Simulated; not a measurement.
# What PBE and CCSD(T) cost for CH3MgO

CH3MgO has 6 atoms, and is taken here as neutral and with spin multiplicity 2. A run at the CCSD(T)/def2-TZVPP level (136 basis functions) took 54 s, on 2 threads of an Intel Xeon Platinum 8259CL (Cascade Lake). Every run below took under a minute.

Neighbour distances include: Mg–C 2.06 Å, C–O 1.37 Å, Mg–H 1.70 Å, O–H 0.96 Å. Single points, run with an electronic-structure code. Settings: def2-TZVPP (136 functions); unrestricted. Hardware for each run: 2 threads of an Intel Xeon Platinum 8259CL (Cascade Lake).

| Method | Energy (hartree) | Correlation energy (hartree) | Wall time | Notes |
| --- | --- | --- | --- | --- |
| PBE-D4 | −314.91100 | – | 2.0 s |  |
| r²SCAN-D4 | −315.07870 | – | 3.3 s |  |
| B3LYP-D4 | −315.19815 | – | 2.5 s |  |
| PBE0-D4 | −314.93156 | – | 2.3 s |  |
| ωB97M-V | −315.10708 | – | 7.5 s |  |
| CCSD(T) | −314.68748 | −0.63766 | 54 s | 3 frozen orbitals |

No ratio to PBE-D4 is drawn for the higher levels, because of different settings or searches for a lower state.

The CCSD(T) run was launched with `dft run in.yaml --threads 2 --pin off --events-out ev --progress --plain --max-ram 4352MiB`.

Times are wall-clock times, each measured once on a shared host, where other jobs can slow it. The program was a development build of December 2026, and later builds may differ in speed. Unless noted, its times include a search for a lower state from other starts. Results belong to these settings; their convergence is not shown here.
